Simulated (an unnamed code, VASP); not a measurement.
# K3ScSb2: results and run times by method

The system is a crystal of composition K3ScSb2. A relaxation of cell and atoms at the r²SCAN+rVV10 level (6 atoms, 6×6×4 k mesh) took 99 min in VASP, with 1 MPI rank on an Intel Xeon.

Starting cell: 6 atoms, space group P-3m1, edges of 5.221, 5.221 and 7.805 Å, angles of 90°, 90° and 120°, 30.71 Å³ per atom. Relaxation of cell and atoms, computed with VASP 6.6.1. Settings: plane waves to 550 eV with PAW (K_sv, Sb, Sc_sv); a 6×6×4 k mesh; no spin polarisation. r²SCAN+rVV10 took 99 min with 1 MPI rank on an Intel Xeon. Result: relaxed volume 31.12 Å³/atom, gap 0.51 eV.

The time of r²SCAN+rVV10 includes a first relaxation with PBE, which took 19 min.

Starting cell: 6 atoms, space group P1, edges of 5.254, 5.357 and 7.737 Å, angles of 90.9°, 89.1° and 120.4°, 31.29 Å³ per atom. Relaxation of cell and atoms, run with the unnamed code. Settings: plane waves to 420 eV with PAW; a 6×6×2 k mesh; no spin polarisation; PBEsol. Result: relaxed volume 30.67 Å³/atom, gap 0.36 eV.

Each step of the r²SCAN+rVV10 run was launched with `mpirun -np 1 vasp_std > vasp.out`.

Times are wall-clock times, each measured once on a host shared with other jobs, which makes it rough. Gaps are read on the k mesh, which can miss the band edges. The results hold for the settings shown, and need not be converged.
